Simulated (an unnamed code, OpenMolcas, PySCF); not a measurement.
# The cost of calculations on CH5GaO

CH5GaO (SMILES C[O][GaH2]) has 8 atoms, and is taken here as neutral and with spin multiplicity 1. A run at the CCSD(T)/cc-pVDZ level (80 basis functions) finished in 17 s in the unnamed code, on 1 thread of an Arm Neoverse V1.

Neighbour distances: Ga–O 1.78 Å, C–O 1.40 Å, Ga–H 1.55 to 1.56 Å, C–H 1.10 Å. Single points, computed with the unnamed code. Settings: cc-pVDZ (80 functions). Each run used 1 thread of an Arm Neoverse V1.

| Method | Energy (hartree) | Correlation energy (hartree) | HOMO–LUMO gap (eV) | Wall time | Notes |
| --- | --- | --- | --- | --- | --- |
| BLYP | −2041.17580 | – | 4.34 | 6.3 s |  |
| revPBE | −2040.97380 | – | 4.44 | 6.9 s |  |
| r²SCAN | −2041.07659 | – | 4.95 | 12 s |  |
| HF | −2038.85725 | – | 13.06 | 3.3 s |  |
| B3LYP | −2041.20751 | – | 6.08 | 8.4 s |  |
| HSE06 | −2040.76094 | – | 5.82 | 8.4 s |  |
| ωB97M-V | −2040.99181 | – | 10.68 | 68 s |  |
| B2PLYP | −2040.62728 | – | – | 12 s | 11 frozen orbitals |
| MP2 | −2039.27900 | −0.42174 | – | 3.6 s | 11 frozen orbitals |
| RPA@PBE | −2039.52995 | −0.71801 | – | 11 s | 11 frozen orbitals |
| CCSD(T) | −2039.32662 | −0.46936 | – | 17 s | 11 frozen orbitals |

With matching settings and hardware, B2PLYP took about 1.9 times as long as BLYP, MP2 about 0.57 times and RPA@PBE about 1.8 times. A ratio under one can come from fewer iterations or a quieter host. No ratio to BLYP is drawn for CCSD(T), since the runs differ in settings. MP2 gives 90 % of the correlation energy of CCSD(T).

The geometry is the same as above. Single points, run with PySCF 2.14.0.

| Method | Basis | Energy (hartree) | Correlation energy (hartree) | HOMO–LUMO gap (eV) | Dipole (D) | Hardware | Notes |
| --- | --- | --- | --- | --- | --- | --- | --- |
| PBE | cc-pVDZ (80 functions) | −2040.71607 | – | 4.39 | 0.97 | 1 thread, Intel Xeon Platinum 8375C (Ice Lake) |  |
| r²SCAN | cc-pVDZ (80 functions) | −2041.07659 | – | 4.95 | 1.05 | 1 thread, Intel Xeon Platinum 8375C (Ice Lake) |  |
| PBE0 | cc-pVDZ (80 functions) | −2040.76764 | – | 6.59 | 1.11 | 1 thread, Intel Xeon Platinum 8375C (Ice Lake) |  |
| B2PLYP | cc-pVDZ (80 functions) | −2040.62728 | – | – | – | 1 thread, Intel Xeon Platinum 8375C (Ice Lake) | 11 frozen orbitals |
| MP2 | def2-SVP (85 functions) | −2039.09904 | −0.54922 | – | – | 1 thread, Intel Xeon at 2.5 GHz (Skylake/Cascade Lake) | 11 frozen orbitals; also forces |
| CCSD(T) | cc-pVDZ (80 functions) | −2039.32662 | −0.46936 | – | – | 1 thread, Intel Xeon Platinum 8375C (Ice Lake) | 11 frozen orbitals |

At the same numerical settings on the same kind of machine, PBE0/cc-pVDZ took about as long as PBE/cc-pVDZ, B2PLYP/cc-pVDZ about as long and CCSD(T)/cc-pVDZ about as long. No ratio to PBE/cc-pVDZ is drawn for MP2/def2-SVP, since the runs differ in hardware and settings.

The geometry is the same as above. Single points, computed with OpenMolcas 26.06. Settings: cc-pVDZ (80 functions). Each one ran with 1 thread of an Intel Xeon 6975P-C (Granite Rapids).

| Method | Energy (hartree) | Correlation energy (hartree) | HOMO–LUMO gap (eV) | Dipole (D) | Notes |
| --- | --- | --- | --- | --- | --- |
| PBE | −2040.71606 | – | 4.39 | 0.97 | also forces |
| r²SCAN | −2041.07651 | – | 4.95 | 1.05 | also forces |
| HF | −2038.85725 | – | 13.06 | 1.41 | also forces |
| B3LYP | −2041.20751 | – | 6.08 | 1.07 | also forces |
| B2PLYP | −2040.62727 | – | – | – | 11 frozen orbitals |
| MP2 | −2039.27900 | −0.42174 | – | – | 11 frozen orbitals |
| CCSD(T) | −2039.32662 | −0.46936 | – | – | 11 frozen orbitals |

MP2 gives 90 % of the correlation energy of CCSD(T).

The CCSD(T)/cc-pVDZ (unnamed code) run was launched with `dft run molecule.yaml --threads 1 --pin off --max-ram 3480MiB --events-out events.jsonl --progress --plain --runs-dir runs`.

Each time is the wall time of a single run on a shared host, where other jobs can slow it. The times of the unnamed code are those of a development build of December 2026. Unless noted, its times include a search for a lower state from other starts. The results hold for the settings shown, and need not be converged.
